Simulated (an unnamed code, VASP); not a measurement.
# CsMgF3 at 2 levels of theory: results, times and hardware

The system is a crystal of composition CsMgF3. A relaxation of cell and atoms at the r²SCAN+rVV10 level (10 atoms, 6×6×6 k mesh) needed 1.8 min in the unnamed code, on 4 threads of an Arm Neoverse V2.

Starting cell: 10 atoms, space group R-3, edges of 7.089 Å, angles of 46.8°, 17.31 Å³ per atom. Relaxation of cell and atoms, computed with the unnamed code. Settings: plane waves to 500 eV with PAW; a 6×6×6 k mesh; no spin polarisation. r²SCAN+rVV10 took 1.8 min on 4 threads of an Arm Neoverse V2. Result: relaxed volume 16.80 Å³/atom, gap 6.95 eV.

The cell is the same as at the start above. Single point with forces and stress, run with VASP 6.6.1. Settings: plane waves to 600 eV with PAW (Cs_sv, F, Mg); a 4×4×4 k mesh; no spin polarisation; PBEsol. Result: gap 6.23 eV, pressure −0.3 GPa, largest force 0.034 eV/Å.

The r²SCAN+rVV10 run was launched with `dft run input.yaml --threads 4 --pin off --max-ram 4608MiB --backend cpu --events-out ev --progress --plain --runs-dir out`.

Times are wall-clock times, each measured once on a shared host, where other jobs can slow it. The unnamed code was a development build of December 2026, and later builds may differ in speed. Gaps are read on the k mesh, which can miss the band edges. Results belong to these settings; their convergence is not shown here.
